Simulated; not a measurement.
# How long does CCSD(T) take for GeNHO?

GeNHO (SMILES [NH][O+]=[Ge]) has 4 atoms, and is taken here with a charge of +1 and with spin multiplicity 2. A run at the CCSD(T)/def2-TZVP level (116 basis functions) finished in 2.0 min, on 1 thread of an Intel Xeon at 2.5 GHz (Skylake/Cascade Lake).

Neighbour distances: Ge–O 1.73 Å, N–O 1.32 Å, N–H 1.04 Å. Single points, computed with an electronic-structure code. Settings: unrestricted. Hardware for each run: 1 thread of an Intel Xeon at 2.5 GHz (Skylake/Cascade Lake).

| Method | Basis | Energy (hartree) | Correlation energy (hartree) | Wall time | Notes |
| --- | --- | --- | --- | --- | --- |
| PBE0 | def2-TZVPD (140 functions) | −2206.84208 | – | 14 s | also forces |
| CCSD(T) | def2-TZVP (116 functions) | −2205.60352 | −0.63982 | 2.0 min | 11 frozen orbitals |

No cost ratio is given, since the runs differ in settings.

Another geometry was used too. Neighbour distances: Ge–O 1.67 Å, N–O 1.29 Å, N–H 1.03 Å. Single point, run with an electronic-structure code. Settings: def2-SVP (65 functions); unrestricted; no search from other starts. r²SCAN-D4 took 5.1 s on 1 thread of an Intel Xeon at 2.5 GHz (Skylake/Cascade Lake). Result: energy −2206.75109 hartree.

The CCSD(T)/def2-TZVP run was launched with `dft run input.yaml --threads 1 --pin off --max-ram 2610MiB --events-out events.jsonl --progress --plain --runs-dir runs`.

Times are wall-clock times, each measured once on a shared host, where other jobs can slow it. The program was a development build of December 2026, and later builds may differ in speed. Unless noted, its times include a search for a lower state from other starts. Results belong to these settings; their convergence is not shown here.
